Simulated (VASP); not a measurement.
# What r²SCAN and HSE06 cost for MgTiF6

The system is a periodic cell of composition MgTiF6. A run at the HSE06 level (64 atoms, 1×1×1 shifted k mesh) finished in 22 min in VASP, on one NVIDIA H100 GPU and 1 MPI rank on an AMD EPYC 7R13 (Zen 3).

Cell: 64 atoms, space group R-3, edges of 10.888 Å, angles of 59.8°, 14.21 Å³ per atom. Single point with forces, stress and fields on a grid, run with VASP 6.6.1. Settings: plane waves to 520 eV with PAW (F, Mg, Ti_sv); a 1×1×1 shifted k mesh; no spin polarisation. HSE06 (PRECFOCK = Fast) took 22 min on one NVIDIA H100 GPU and 1 MPI rank on an AMD EPYC 7R13 (Zen 3). Result: gap 6.95 eV, pressure 0.1 GPa, largest force 0.136 eV/Å.

The time of HSE06 includes a first step with PBE, which took 91 s. A busy host probably lengthened the run of HSE06.

Another cell: 64 atoms, space group R-3, edges of 10.738 Å, angles of 58.1°, 13.09 Å³ per atom. Single point with forces, stress and fields on a grid, computed with VASP 6.6.1. Settings: plane waves to 520 eV with PAW (F, Mg, Ti_sv); a 1×1×1 k mesh; no spin polarisation. r²SCAN took 5.2 min on one NVIDIA H100 GPU and 1 MPI rank on an AMD EPYC 7R13 (Zen 3). Result: gap 5.34 eV, pressure −0.1 GPa, largest force 0.069 eV/Å.

The time of r²SCAN includes a first step with PBE, which took 88 s.

Each step of the HSE06 run was launched with `mpirun -np 1 vasp_std > vasp.out`.

Each time is the wall time of a single run on a shared host, where other jobs can slow it. Other jobs may have used the GPU too. Gaps are read on the k mesh, which can miss the band edges. The 1×1×1 mesh is coarse, and a denser one would cost more. Results belong to these settings; their convergence is not shown here.
